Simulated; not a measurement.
# B2SiH4F: results and run times by method

B2SiH4F (SMILES BB[SiH]F) has 8 atoms, and is taken here as neutral and with spin multiplicity 2. A run at the r²SCAN-D4/def2-SVP level (80 basis functions) took 4.2 s, on 1 thread of an Arm Neoverse V1. Every run below took under ten seconds.

Neighbour distances include: Si–F 1.64 Å, B–Si 1.88 Å, B–B 1.64 Å, Si–H 1.46 Å. Single points, computed with an electronic-structure code. Settings: unrestricted. Each run used 1 thread of an Arm Neoverse V1.
- r²SCAN-D4 (def2-SVP, 80 functions; no search from other starts): 4.2 s; energy −441.06516 hartree
- HF (STO-3G, 28 functions): 0.26 s; energy −434.61677 hartree

No cost ratio is given, since the runs differ in settings.

The r²SCAN-D4/def2-SVP run was launched with `dft run input.yaml --threads 1 --pin off --max-ram 2610MiB --events-out events.jsonl --progress --plain --runs-dir runs`.

Each time is the wall time of a single run on a shared host, where other jobs can slow it. The times of the program are those of a development build of December 2026. Unless noted, its times include a search for a lower state from other starts. The results hold for the settings shown, and need not be converged.
